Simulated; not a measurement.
# C5H3NOS at 3 levels of theory: results, times and hardware

C5H3NOS (SMILES C#Cc1cc(O)sn1) has 11 atoms, and is taken here as neutral and with spin multiplicity 1. A run at the CCSD(T)/def2-SVP level (131 basis functions) finished in 60 s, on 2 threads of an Intel Xeon at 2.5 GHz (Skylake/Cascade Lake). Every run below took under five minutes.

Neighbour distances include: N–S 1.68 Å, C–S 1.75 Å, C–O 1.35 Å, C–N 1.34 Å. Single points, computed with an electronic-structure code. Each run used 2 threads of an Intel Xeon at 2.5 GHz (Skylake/Cascade Lake).

| Method | Basis | Energy (hartree) | Correlation energy (hartree) | Wall time | Notes |
| --- | --- | --- | --- | --- | --- |
| MP2 | def2-TZVPP (301 functions) | −719.33469 | −1.37709 | 39 s | 12 frozen orbitals |
| CCSD(T) | def2-SVP (131 functions) | −718.63704 | −1.19562 | 60 s | 12 frozen orbitals |

No ratio is drawn from the two times, since the runs differ in settings.

Another geometry was used too. Neighbour distances include: N–S 1.63 Å, C–S 1.74 Å, C–O 1.35 Å, C–N 1.31 Å. Single point, run with an electronic-structure code. Settings: def2-SVP (131 functions); no search from other starts. r²SCAN-D4 took 6.0 s on 2 threads of an Intel Xeon at 2.5 GHz (Skylake/Cascade Lake). Result: energy −719.83920 hartree, HOMO–LUMO gap 4.30 eV.

The CCSD(T)/def2-SVP run was launched with `dft run input.yaml --threads 2 --pin off --max-ram 5220MiB --events-out events.jsonl --progress --plain --runs-dir runs`.

Times are wall-clock times, each measured once on a host shared with other jobs, which makes it rough. The program was a development build of December 2026, and later builds may differ in speed. Unless noted, its times include a search for a lower state from other starts. The results hold for the settings shown, and need not be converged.
